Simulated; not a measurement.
How long does r²SCAN take for Si3H3Br?

Si3H3Br (SMILES [SiH][SiH]=[SiH]Br) has 7 atoms, and is taken here as neutral and with spin multiplicity 1. A run at the r²SCAN-D4/def2-SVP level (101 basis functions) finished in 8.1 s, on 1 thread of an AMD EPYC (Zen 3). Every run below took under ten seconds.

Neighbour distances: Si–Br 2.31 Å, Si–Si 2.23 to 2.27 Å, Si–H 1.47 to 1.51 Å. Single points, computed with an electronic-structure code. Each one ran with 1 thread of an AMD EPYC (Zen 3).

Method     Basis                     Energy (hartree)  HOMO–LUMO gap (eV)  Wall time  Notes
r²SCAN-D4  def2-SVP (101 functions)  −3443.68260       1.01                8.1 s      no search from other starts
HF         STO-3G (48 functions)     −3403.10196       –                   1.9 s

No ratio is drawn from the two times, since the runs differ in settings.

The r²SCAN-D4/def2-SVP run was launched with:
    dft run input.yaml --threads 1 --pin off --max-ram 2610MiB --events-out events.jsonl --progress --plain --runs-dir runs

Each time is the wall time of a single run on a host shared with other jobs, which makes it rough. The program was a development build of December 2026, and later builds may differ in speed. Unless noted, its times include a search for a lower state from other starts. Results belong to these settings; their convergence is not shown here.
